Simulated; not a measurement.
# The cost of calculations on C4H6O

C4H6O (SMILES C=CC(C)=O) has 11 atoms, and is taken here as neutral and with spin multiplicity 3, which need not be its ground state. A run at the BCCD(T)/def2-mTZVP level (118 basis functions) finished in 2.4 min, on 4 threads of an Arm Neoverse V1.

Neighbour distances: C–O 1.21 Å, C–C 1.33 to 1.51 Å, C–H 1.08 to 1.09 Å. Single point, run with an electronic-structure code. Settings: def2-mTZVP (118 functions); unrestricted. BCCD(T) (5 frozen orbitals) took 2.4 min on 4 threads of an Arm Neoverse V1. Result: energy −230.52859 hartree, correlation energy −0.74701 hartree.

⟨S²⟩ of the unrestricted determinant reaches 2.17, against 2.00 for a pure spin state.

Another geometry was used too. Neighbour distances: C–O 1.21 Å, C–C 1.39 to 1.57 Å, C–H 1.02 to 1.17 Å. The geometry need not be a minimum. Single point, computed with an electronic-structure code. Settings: def2-TZVPP (239 functions); restricted open-shell. r²SCAN0 took 48 s on 4 threads of an Arm Neoverse V1. Result: energy −231.03049 hartree.

The BCCD(T)/def2-mTZVP run was launched with `dft run in.yaml --threads 4 --pin off --events-out ev --progress --plain --max-ram 10444MiB`.

Each time is the wall time of a single run on a shared host, where other jobs can slow it. The program was a development build of December 2026, and later builds may differ in speed. Unless noted, its times include a search for a lower state from other starts. Results belong to these settings; their convergence is not shown here.
